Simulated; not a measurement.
# Y15InO24 at 2 levels of theory: results, times and hardware

The system is a periodic cell of composition Y15InO24. A run at the HSE06 level (80 atoms, 1×1×1 k mesh) needed 30 s, on one NVIDIA GB300 GPU and 8 threads of an Arm Neoverse V2.

Cell: 80 atoms, space group P1, edges of 10.522 Å, angles of 90°, 14.56 Å³ per atom. Single point with forces, populations and analysis of states, computed with an electronic-structure code. Settings: plane waves to 420 eV with PAW; a 1×1×1 k mesh; no spin polarisation. HSE06 took 30 s on one NVIDIA GB300 GPU and 8 threads of an Arm Neoverse V2. Result: gap 5.20 eV, largest force 0.188 eV/Å.

Starting cell: 80 atoms, space group P1, edges of 10.521 Å, angles of 90°, 14.56 Å³ per atom. Relaxation of the atoms and part of the cell, run with an electronic-structure code. Further output: populations. Settings: plane waves to 420 eV with PAW; a 1×1×1 shifted k mesh; no spin polarisation; symmetry off. PBEsol took 7.2 s on one NVIDIA GB300 GPU and 8 threads of an Arm Neoverse V2. Result: relaxed volume 14.56 Å³/atom, gap 3.94 eV.

The HSE06 run was launched with `dft run in.yaml --threads 8 --pin off --max-ram 118750MiB --runs-dir r --events-out ev --progress --plain --backend cuda --devices 0,`.

Each time is the wall time of a single run on a host shared with other jobs, which makes it rough. Other jobs may have used the GPU too. The times of the program are those of a development build of December 2026. Gaps are read on the k mesh, which can miss the band edges. The results hold for the settings shown, and need not be converged.
